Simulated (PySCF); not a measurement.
# Timings for C6H14: PBE, B3LYP and more

C6H14 (SMILES CCCCCC) has 20 atoms, and is taken here as neutral and with spin multiplicity 3, which need not be its ground state. A run at the B3LYP/6-31G* level (112 basis functions) needed 2.9 min in PySCF, on 1 thread of an Arm Neoverse V2.

Neighbour distances: C–C 1.52 to 1.53 Å, C–H 1.09 Å. Single points, run with PySCF 2.14.0. Settings: 6-31G* (112 functions); unrestricted. Each run used 1 thread of an Arm Neoverse V2.

| Method | Energy (hartree) | Dipole (D) | Wall time |
| --- | --- | --- | --- |
| PBE | −236.38443 | 0.04 | 2.4 min |
| revPBE | −236.65227 | 0.02 | 2.6 min |
| TPSS | −236.77087 | 0.05 | 5.6 min |
| r²SCAN | −236.55798 | 0.31 | 5.9 min |
| B3LYP | −236.72411 | 0.03 | 2.9 min |
| M06-2X | −236.56133 | 0.13 | 13 min |
| PBE0 | −236.41283 | 0.03 | 2.9 min |

At the same numerical settings on the same kind of machine, r²SCAN took about 2.5 times as long as PBE, and PBE0 about 1.2 times.

The B3LYP run was launched with `OMP_NUM_THREADS=1 python run.py`.

Times are wall-clock times, each measured once on a shared host, where other jobs can slow it. The results hold for the settings shown, and need not be converged.
